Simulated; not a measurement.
# Timings for AlSiH7SO: r²SCAN and PBE0

AlSiH7SO (SMILES [SiH3][O][AlH2-][SH2+]) has 11 atoms, and is taken here as neutral and with spin multiplicity 3, which need not be its ground state. A run at the PBE0/def2-TZVPD level (235 basis functions) took 38 s, on 2 threads of an Arm Neoverse V1. Every run below took under a minute.

Neighbour distances include: Al–S 2.63 Å, Si–O 1.64 Å, Al–O 1.73 Å, S–H 1.35 Å. Single point, computed with an electronic-structure code. Settings: def2-TZVPD (235 functions); unrestricted. PBE0 took 38 s on 2 threads of an Arm Neoverse V1. Result: energy −1009.01613 hartree.

Another geometry was used too. Neighbour distances include: Al–S 2.51 Å, Si–O 1.63 Å, Al–O 1.69 Å, S–H 1.33 Å. Single point, run with an electronic-structure code. Settings: def2-SVP (103 functions); unrestricted; no search from other starts. r²SCAN-D4 took 7.8 s on 2 threads of an Arm Neoverse V1. Result: energy −1008.91679 hartree.

The PBE0/def2-TZVPD run was launched with `dft run input.yaml --threads 2 --pin off --max-ram 4350MiB --events-out events.jsonl --progress --plain --runs-dir runs`.

Times are wall-clock times, each measured once on a shared host, where other jobs can slow it. The program was a development build of December 2026, and later builds may differ in speed. Unless noted, its times include a search for a lower state from other starts. Results belong to these settings; their convergence is not shown here.
